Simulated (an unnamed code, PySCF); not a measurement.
# What PBE and MP2 cost for C3F3

C3F3 (SMILES [C-]#CC(F)(F)F) has 6 atoms, and is taken here with a charge of −1 and with spin multiplicity 1. A run at the MP2/def2-QZVPPD level (381 basis functions) finished in 26 s in the unnamed code, on 4 threads of an Intel Xeon at 2.5 GHz (Skylake/Cascade Lake).

Neighbour distances: C–F 1.37 Å, C–C 1.24 to 1.42 Å. Single points, run with the unnamed code. Each run used 4 threads of an Intel Xeon at 2.5 GHz (Skylake/Cascade Lake).

| Method | Basis | Energy (hartree) | Correlation energy (hartree) | Wall time | Notes |
| --- | --- | --- | --- | --- | --- |
| LDA | def2-TZVPPD | −411.05104 | – | 1.8 s |  |
| PBE-D4 | def2-TZVPPD | −413.56334 | – | 2.7 s |  |
| r²SCAN-D4 | def2-TZVPPD | −413.79163 | – | 5.1 s |  |
| B3LYP-D4 | def2-TZVPPD | −413.98629 | – | 4.0 s |  |
| PBE0-D4 | def2-SVPD (129 functions) | −413.08870 | – | 2.0 s |  |
| ωB97M-V | def2-TZVPPD | −413.88084 | – | 9.8 s |  |
| B2PLYP | def2-TZVPPD | −413.72932 | – | 8.6 s | 6 frozen orbitals |
| MP2 | def2-QZVPPD (381 functions) | −413.34827 | −1.30510 | 26 s | 6 frozen orbitals |
| CCSD(T) | def2-TZVPPD | −413.28873 | −1.26154 | 3.0 min | 6 frozen orbitals |

At the same numerical settings on the same kind of machine, ωB97M-V/def2-TZVPPD took about 3.6 times as long as PBE-D4/def2-TZVPPD, B2PLYP/def2-TZVPPD about 3.2 times and CCSD(T)/def2-TZVPPD about 67 times. No ratio to PBE-D4/def2-TZVPPD is drawn for PBE0-D4/def2-SVPD or MP2/def2-QZVPPD, since the runs differ in settings.

Another geometry was used too. Neighbour distances: C–F 1.39 Å, C–C 1.23 to 1.42 Å. NMR calculations, computed with PySCF 2.14.0 (with in-house routines). Settings: density fitting. Each one ran with 1 thread of an Arm Neoverse V2.

| Method | Basis | Mean C shielding (ppm) | HOMO–LUMO gap (eV) |
| --- | --- | --- | --- |
| KT3 | Sadlej pVTZ (144 functions) | 72.7 | 4.09 |
| PBE0 | def2-TZVPP (186 functions) | 47.6 | 7.69 |

The MP2/def2-QZVPPD run was launched with `dft run input.yaml --threads 4 --pin off --max-ram 10240MiB --backend cpu --events-out ev --progress --plain --runs-dir out`.

Times are wall-clock times, each measured once on a host shared with other jobs, which makes it rough. The times of the unnamed code are those of a development build of December 2026. Unless noted, its times include a search for a lower state from other starts. Results belong to these settings; their convergence is not shown here.
